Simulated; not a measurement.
The cost of calculations on TlF3

The system is a crystal of composition TlF3. A run at the HSE06 level (4 atoms, 6×6×6 k mesh) finished in 1.9 min, on 1 thread of an Arm Neoverse V1. Every run below took under five minutes.

Cell: 4 atoms, space group Pm-3m, edges of 4.366 Å, angles of 90°, 20.81 Å³ per atom. Single points, run with an electronic-structure code. Settings: plane waves to 420 eV with PAW; a 6×6×6 k mesh; no spin polarisation. Each run used 1 thread of an Arm Neoverse V1.

Method  Gap (eV)  Pressure (GPa)  Wall time  Notes
PBE     0.71      –               3.5 s      started from an earlier run; also analysis of states
PBEsol  0.59      −2.6            38 s       also forces, stress, bands on a path, DOS, Bader charges, populations and fields on a grid
HSE06   2.37      −3.3            1.9 min    also forces, stress, DOS, populations and fields on a grid

No ratio to PBE is drawn for HSE06, since the runs differ in settings. From PBE to HSE06 the gap goes from 0.71 to 2.37 eV.

The HSE06 run was launched with:
    dft run input.yaml --threads 1 --pin off --max-ram 2560MiB --backend cpu --events-out ev --progress --plain --runs-dir out

Times are wall-clock times, each measured once on a shared host, where other jobs can slow it. The times of the program are those of a development build of December 2026. Gaps are read on the k mesh, which can miss the band edges. The results hold for the settings shown, and need not be converged.
